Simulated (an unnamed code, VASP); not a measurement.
# Mg7Cd9Te16 at 2 levels of theory: results, times and hardware

The system is a periodic cell of composition Mg7Cd9Te16. A run at the HSE06 level (64 atoms, 1×1×1 k mesh) took 48 s in the unnamed code, on one NVIDIA GB200 GPU and 8 threads of an Arm Neoverse V2.

Cell: 64 atoms, space group P1, edges of 12.930 Å, angles of 90°, 33.78 Å³ per atom. Single point with forces, populations and analysis of states, run with the unnamed code. Settings: plane waves to 420 eV with PAW; a 1×1×1 k mesh; no spin polarisation. HSE06 took 48 s on one NVIDIA GB200 GPU and 8 threads of an Arm Neoverse V2. Result: gap 2.31 eV, largest force 0.151 eV/Å.

The cell is the same as above. Single point with forces, stress and fields on a grid, computed with VASP 6.6.1. Settings: plane waves to 500 eV with PAW (Cd, Mg, Te); a 1×1×1 shifted k mesh; no spin polarisation; symmetry off. PBEsol result: gap 2.15 eV, pressure 0.2 GPa, largest force 0.041 eV/Å.

The HSE06 run was launched with `dft run in.yaml --threads 8 --pin off --max-ram 118750MiB --runs-dir r --events-out ev --progress --plain --backend cuda --devices 0, --max-vram 170GiB`.

Each time is the wall time of a single run on a host shared with other jobs, which makes it rough. Other jobs may have used the GPU too. The times of the unnamed code are those of a development build of December 2026. Gaps are read on the k mesh, which can miss the band edges. The results hold for the settings shown, and need not be converged.
